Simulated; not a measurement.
# Zn16HS15: results and run times by method

The system is a supercell of composition Zn16HS15. A run at the HSE06 level (32 atoms, 1×1×1 shifted k mesh) finished in 2.4 min, on 8 threads of an Arm Neoverse V2, building on an earlier run. Every run below took under five minutes.

Cell: 32 atoms, edges of 9.429 Å, angles of 109.5°, 20.16 Å³ per atom. Single points with forces, run with an electronic-structure code. Settings: a 1×1×1 shifted k mesh; spin-polarised; total moment held. Hardware for each run: 8 threads of an Arm Neoverse V2.

| Method | Basis | Gap (eV) | Largest force (eV/Å) | Net moment (μB) | Wall time | Notes |
| --- | --- | --- | --- | --- | --- | --- |
| LDA | PAW (an earlier set), 420 eV | 0.36 | 0.266 | 1.00 | 9.8 s |  |
| PBE | PAW (an earlier set), 550 eV | 0.59 | 0.013 | 1.00 | 15 s |  |
| r²SCAN | PAW (an earlier set), 500 eV | 1.01 | 0.095 | 1.00 | 21 s |  |
| HSE06 | PAW (an earlier set), 420 eV | – | 0.091 | – | 2.4 min | started from an earlier run; also populations, field gradients and analysis of states |

No ratio to PBE is drawn for r²SCAN or HSE06, since the runs differ in settings. At one k point in this cell, the results of HSE06 may be off.

The HSE06 run was launched with `dft run input.yaml --threads 8 --pin off --max-ram 19783MiB --backend cpu --events-out ev --progress --plain --runs-dir out`.

Each time is the wall time of a single run on a shared host, where other jobs can slow it. The times of the program are those of a development build of December 2026. With spin, its times can include a search for a lower state. Gaps lie between the cell's highest filled and lowest empty level on the k mesh. The 1×1×1 mesh is coarse, and a denser one would cost more. Results belong to these settings; their convergence is not shown here.
